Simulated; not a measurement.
# C2H7OSb at 2 levels of theory: results, times and hardware

C2H7OSb (SMILES OC[CH2][SbH2]) has 11 atoms, and is taken here as neutral and with spin multiplicity 1. A run at the r²SCAN-D4/def2-SVP level (103 basis functions) took 2.0 s, on 2 threads of an Arm Neoverse V1. Every run below took under ten seconds.

Neighbour distances include: C–Sb 2.18 Å, C–O 1.40 Å, C–C 1.52 Å, Sb–H 1.70 to 1.71 Å. Single points, computed with an electronic-structure code. Each one ran with 2 threads of an Arm Neoverse V1.
- r²SCAN-D4 (def2-SVP, 103 functions; no search from other starts; core potential): 2.0 s; energy −395.74797 hartree
- HF (STO-3G, 49 functions): 0.34 s; energy −6404.06613 hartree

No cost ratio is given, since the runs differ in settings.

The r²SCAN-D4/def2-SVP run was launched with `dft run input.yaml --threads 2 --pin off --max-ram 4350MiB --events-out events.jsonl --progress --plain --runs-dir runs`.

Times are wall-clock times, each measured once on a shared host, where other jobs can slow it. The times of the program are those of a development build of December 2026. Unless noted, its times include a search for a lower state from other starts. The results hold for the settings shown, and need not be converged.
